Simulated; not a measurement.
# How long does r²SCAN take for CH2MgOSn?

CH2MgOSn (SMILES [O]1[CH]2[SnH+][Mg-]12) has 6 atoms, and is taken here as neutral and with spin multiplicity 1. A run at the r²SCAN-D4/def2-SVP level (82 basis functions) finished in 1.5 s, on 2 threads of an Arm Neoverse V2. Every run below took under ten seconds.

Neighbour distances include: Mg–Sn 2.57 Å, Sn–C 2.27 Å, Mg–O 2.19 Å, Mg–C 2.60 Å. Single points, run with an electronic-structure code. Hardware for each run: 2 threads of an Arm Neoverse V2.

| Method | Basis | Energy (hartree) | Wall time | Notes |
| --- | --- | --- | --- | --- |
| r²SCAN-D4 | def2-SVP (82 functions) | −528.70584 | 1.5 s | no search from other starts; core potential |
| HF | STO-3G (48 functions) | −6272.73901 | 0.32 s |  |

No ratio is drawn from the two times, since the runs differ in settings.

The r²SCAN-D4/def2-SVP run was launched with `dft run input.yaml --threads 2 --pin off --max-ram 4350MiB --events-out events.jsonl --progress --plain --runs-dir runs`.

Times are wall-clock times, each measured once on a host shared with other jobs, which makes it rough. The program was a development build of December 2026, and later builds may differ in speed. Unless noted, its times include a search for a lower state from other starts. Results belong to these settings; their convergence is not shown here.
